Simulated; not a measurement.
# How long does CCSD(T) take for C2H4BO?

C2H4BO has 8 atoms, and is taken here as neutral and with spin multiplicity 2. A run at the CCSD(T)/def2-SVP level (76 basis functions) took 11 s, on 1 thread of an Arm Neoverse V2. Every run below took under a minute.

Neighbour distances include: C–O 1.46 Å, B–O 1.35 Å, C–C 1.53 Å, B–C 1.60 to 1.98 Å. Single points, run with an electronic-structure code. Settings: def2-SVP (76 functions); unrestricted. Each one ran with 1 thread of an Arm Neoverse V2.

| Method | Energy (hartree) | Correlation energy (hartree) | Wall time | Notes |
| --- | --- | --- | --- | --- |
| PBE | −178.26923 | – | 2.2 s |  |
| SVWN5 | −176.94651 | – | 1.1 s |  |
| r²SCAN | −178.39181 | – | 4.5 s |  |
| HF | −177.42528 | – | 0.66 s |  |
| B3LYP | −178.49782 | – | 2.7 s |  |
| PBE0-D4 | −178.29097 | – | 2.4 s |  |
| ωB97M-V | −178.41519 | – | 10 s |  |
| B2PLYP | −178.30601 | – | 3.6 s | 4 frozen orbitals |
| MP2 | −177.94200 | −0.51673 | 0.74 s | 4 frozen orbitals |
| RPA@PBE | −178.23380 | −0.84037 | 2.9 s | 4 frozen orbitals |
| CCSD(T) | −177.99342 | −0.56814 | 11 s | 4 frozen orbitals |

No ratio to PBE is drawn for the higher levels, because of different settings or searches for a lower state. MP2 gives 91 % of the correlation energy of CCSD(T).

The CCSD(T) run was launched with `dft run in.yaml --threads 1 --pin off --max-ram 3480MiB --events-out events.jsonl --progress --plain --runs-dir runs`.

Times are wall-clock times, each measured once on a shared host, where other jobs can slow it. The program was a development build of December 2026, and later builds may differ in speed. Unless noted, its times include a search for a lower state from other starts. Results belong to these settings; their convergence is not shown here.
